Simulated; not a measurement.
How long does PBE0 take for C4H12O6Si4?

C4H12O6Si4 has 26 atoms, and is taken here with a charge of +1 and with spin multiplicity 2. A run at the PBE0-D4/def2-SVP level (272 basis functions) needed 87 s, on 4 threads of an Arm Neoverse V2. Every run below took under five minutes.

Neighbour distances: Si–O 1.68 Å, Si–C 1.83 Å, C–H 1.10 Å. Single points, computed with an electronic-structure code. Settings: def2-SVP (272 functions); unrestricted; no search from other starts. Each one ran with 4 threads of an Arm Neoverse V2.

Method   Energy (hartree)  Wall time  Notes
PBE-D4   −1767.16636       27 s       started from an earlier run
PBE0-D4  −1767.28052       87 s

No ratio is drawn from the two times, since the runs differ in settings.

The PBE0-D4 run was launched with:
    dft run in.yaml --threads 4 --pin off --events-out ev --progress --plain --max-ram 6963MiB

Each time is the wall time of a single run on a shared host, where other jobs can slow it. The program was a development build of December 2026, and later builds may differ in speed. Results belong to these settings; their convergence is not shown here.
